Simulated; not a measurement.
# C5H13InO at 10 levels of theory: results, times and hardware

C5H13InO has 20 atoms, and is taken here as neutral and with spin multiplicity 1. A run at the CCSD(T)/def2-SVP level (175 basis functions) finished in 97 s, on 4 threads of an Arm Neoverse V2, building on an earlier run.

Neighbour distances include: In–O 2.05 Å, In–C 2.17 to 2.18 Å, C–O 1.41 Å, C–C 1.53 Å. Single points, computed with an electronic-structure code. Settings: no search from other starts; core potential; started from an earlier run. Each run used 4 threads of an Arm Neoverse V2.

| Method | Basis | Energy (hartree) | Correlation energy (hartree) | HOMO–LUMO gap (eV) | Wall time | Notes |
| --- | --- | --- | --- | --- | --- | --- |
| PBE-D4 | def2-TZVP (314 functions) | −463.47947 | – | 3.89 | 3.5 s |  |
| r²SCAN-D4 | def2-TZVP (314 functions) | −463.73994 | – | 4.39 | 7.0 s |  |
| HSE06-D4 | def2-TZVP (314 functions) | −463.49142 | – | 5.24 | 6.5 s |  |
| PBE0-D4 | def2-TZVP (314 functions) | −463.50976 | – | 6.00 | 6.5 s |  |
| ωB97X-V | def2-TZVP (314 functions) | −463.72890 | – | 10.14 | 16 s |  |
| MP2 | def2-TZVP (314 functions) | −462.46944 | −1.38914 | – | 7.5 s | 10 frozen orbitals |
| RPA@PBE | def2-TZVP (314 functions) | −463.21766 | −2.22417 | – | 13 s | 10 frozen orbitals |
| CCSD(T) | def2-SVP (175 functions) | −461.89426 | −1.12491 | – | 97 s | 10 frozen orbitals |

No ratio to PBE-D4/def2-TZVP is drawn for the higher levels, because of different settings or a start from an earlier run.

Another geometry was used too. Neighbour distances include: In–O 2.03 Å, In–C 2.17 to 2.18 Å, C–O 1.41 Å, C–C 1.53 Å. Single points, computed with an electronic-structure code. Settings: def2-TZVP (314 functions); no search from other starts; core potential; started from an earlier run. Each run used 4 threads of an Arm Neoverse V1.

| Method | Energy (hartree) | HOMO–LUMO gap (eV) | Wall time | Notes |
| --- | --- | --- | --- | --- |
| revPBE-D4 | −463.83710 | 3.97 | 4.7 s |  |
| B2PLYP | −463.36231 | – | 15 s | 10 frozen orbitals |

No cost ratio is given, because of a start from an earlier run.

The CCSD(T)/def2-SVP run was launched with `dft run in.yaml --threads 4 --pin off --events-out ev --progress --plain --max-ram 4787MiB`.

Times are wall-clock times, each measured once on a shared host, where other jobs can slow it. The program was a development build of December 2026, and later builds may differ in speed. The results hold for the settings shown, and need not be converged.
